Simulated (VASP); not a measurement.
What PBEsol and r²SCAN cost for Fe3Ge

The system is a crystal of composition Fe3Ge. A relaxation of cell and atoms at the r²SCAN-D4 level (4 atoms, 8×8×8 k mesh) finished in 23 min in VASP, with 1 MPI rank on an AMD EPYC 7R43 (Zen 3).

Starting cell: 4 atoms, space group Fm-3m, edges of 4.067 Å, angles of 60°, 11.89 Å³ per atom. Relaxations of cell and atoms, computed with VASP 6.6.1. Further output: populations. Settings: plane waves to 600 eV with PAW (Fe, Ge_d); spin-polarised.

Method     k mesh  Relaxed volume (Å³/atom)  Gap (eV)  Net moment (μB)  Wall time  Hardware
PBEsol     6×6×6   11.20                     none      5.19             2.3 min    1 MPI rank, AMD EPYC 7R13 (Zen 3)
r²SCAN-D4  8×8×8   11.75                     none      7.02             23 min     1 MPI rank, AMD EPYC 7R43 (Zen 3)

No ratio is drawn from the two times, since the runs differ in hardware and settings. A busy host probably lengthened the run of PBEsol.

The r²SCAN-D4 run was launched with:
    mpirun -np 1 vasp_std > vasp.out

Each time is the wall time of a single run on a shared host, where other jobs can slow it. The results hold for the settings shown, and need not be converged.
